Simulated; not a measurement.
# Be2CoS4: results and run times by method

The system is a crystal of composition Be2CoS4. A run at the r²SCAN level (7 atoms, 6×6×10 k mesh) needed 19 s, on 1 thread of an Intel Xeon Platinum 8488C (Sapphire Rapids).

Cell: 7 atoms, space group Cmmm, edges of 5.627, 5.627 and 3.301 Å, angles of 90°, 90° and 108.4°, 14.16 Å³ per atom. Single points with forces and stress, run with an electronic-structure code. Settings: a 6×6×10 k mesh; no spin polarisation. Hardware for each run: 1 thread of an Intel Xeon Platinum 8488C (Sapphire Rapids).
- PBE (plane waves to 420 eV with PAW; also bands on a path, DOS, Bader charges, populations and fields on a grid): 62 s; no gap, pressure 0.0 GPa, largest force 0.005 eV/Å
- r²SCAN (plane waves to 500 eV with PAW): 19 s; no gap, pressure −0.6 GPa, largest force 0.072 eV/Å

No ratio is drawn from the two times, since the runs differ in settings.

The r²SCAN run was launched with `dft run input.yaml --threads 1 --pin off --max-ram 2560MiB --backend cpu --events-out ev --progress --plain --runs-dir out`.

Times are wall-clock times, each measured once on a host shared with other jobs, which makes it rough. The program was a development build of December 2026, and later builds may differ in speed. The results hold for the settings shown, and need not be converged.
